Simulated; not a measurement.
# How long does B3LYP take for BSiH3IF?

BSiH3IF has 7 atoms, and is taken here as neutral and with spin multiplicity 3, which need not be its ground state. A run at the B3LYP-D4/def2-mTZVPP level (121 basis functions) finished in 41 s, on 2 threads of an Arm Neoverse V1. Every run below took under five minutes.

Neighbour distances include: Si–I 2.51 Å, B–I 2.62 Å, Si–F 1.59 Å, B–Si 1.94 Å. Single points, run with an electronic-structure code. Settings: unrestricted. Each run used 2 threads of an Arm Neoverse V1.

| Method | Basis | Energy (hartree) | Dipole (D) | Wall time | Notes |
| --- | --- | --- | --- | --- | --- |
| LDA | ANO-RCC-VTZP (204 functions) | −7523.65855 | – | 18 s |  |
| B3LYP-D4 | def2-mTZVPP (121 functions) | −714.33208 | 1.65 | 41 s | scalar-relativistic; core potential; also forces |
| B97 | ANO-RCC-VTZP (204 functions) | −7531.85525 | 1.52 | 82 s | also forces |

No ratio to LDA/ANO-RCC-VTZP is drawn for B3LYP-D4/def2-mTZVPP or B97/ANO-RCC-VTZP, since the runs differ in settings.

The B3LYP-D4/def2-mTZVPP run was launched with `dft run in.yaml --threads 2 --pin off --events-out ev --progress --plain --max-ram 4352MiB`.

Each time is the wall time of a single run on a host shared with other jobs, which makes it rough. The times of the program are those of a development build of December 2026. Unless noted, its times include a search for a lower state from other starts. The results hold for the settings shown, and need not be converged.
